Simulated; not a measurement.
# The cost of calculations on C6H7NO2

C6H7NO2 (SMILES C=Cc1cnc(OC)o1) has 16 atoms, and is taken here as neutral and with spin multiplicity 1. A run at the CCSD(T)/def2-SVP level (161 basis functions) finished in 38 s, on 2 threads of an Intel Xeon 6975P-C (Granite Rapids). Every run below took under a minute.

Neighbour distances: C–O 1.32 to 1.43 Å, C–N 1.30 to 1.39 Å, C–C 1.34 to 1.45 Å, C–H 1.09 to 1.10 Å. Single points, run with an electronic-structure code. Hardware for each run: 2 threads of an Intel Xeon 6975P-C (Granite Rapids).

| Method | Basis | Energy (hartree) | Correlation energy (hartree) | Wall time | Notes |
| --- | --- | --- | --- | --- | --- |
| MP2 | def2-TZVPP (377 functions) | −437.19629 | −1.61398 | 19 s | 9 frozen orbitals |
| CCSD(T) | def2-SVP (161 functions) | −436.49301 | −1.41118 | 38 s | 9 frozen orbitals |

No ratio is drawn from the two times, since the runs differ in settings.

Another geometry was used too. Neighbour distances: C–O 1.32 to 1.42 Å, C–N 1.29 to 1.37 Å, C–C 1.33 to 1.44 Å, C–H 1.07 to 1.09 Å. Single point, run with an electronic-structure code. Settings: def2-SVP (161 functions); no search from other starts. r²SCAN-D4 took 2.1 s on 2 threads of an Intel Xeon 6975P-C (Granite Rapids). Result: energy −437.44290 hartree, HOMO–LUMO gap 3.71 eV.

The CCSD(T)/def2-SVP run was launched with `dft run input.yaml --threads 2 --pin off --max-ram 5220MiB --events-out events.jsonl --progress --plain --runs-dir runs`.

Times are wall-clock times, each measured once on a host shared with other jobs, which makes it rough. The program was a development build of December 2026, and later builds may differ in speed. Unless noted, its times include a search for a lower state from other starts. Results belong to these settings; their convergence is not shown here.
